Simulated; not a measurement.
# CH5NaOSi2: results and run times by method

CH5NaOSi2 has 10 atoms, and is taken here as neutral and with spin multiplicity 1. A run at the r²SCAN-D4/def2-SVP level (104 basis functions) finished in 1.9 s, on 2 threads of an Arm Neoverse V2. Every run below took under ten seconds.

Neighbour distances include: Si–Si 2.25 Å, Na–Si 2.68 to 3.34 Å, Si–O 1.67 to 1.83 Å, Si–C 1.90 Å. Single points, computed with an electronic-structure code. Each run used 2 threads of an Arm Neoverse V2.

| Method | Basis | Energy (hartree) | Wall time | Notes |
| --- | --- | --- | --- | --- |
| r²SCAN-D4 | def2-SVP (104 functions) | −857.18133 | 1.9 s | no search from other starts |
| HF | STO-3G (42 functions) | −845.21520 | 0.16 s |  |

No cost ratio is given, since the runs differ in settings.

The r²SCAN-D4/def2-SVP run was launched with `dft run input.yaml --threads 2 --pin off --max-ram 4350MiB --events-out events.jsonl --progress --plain --runs-dir runs`.

Times are wall-clock times, each measured once on a shared host, where other jobs can slow it. The times of the program are those of a development build of December 2026. Unless noted, its times include a search for a lower state from other starts. Results belong to these settings; their convergence is not shown here.
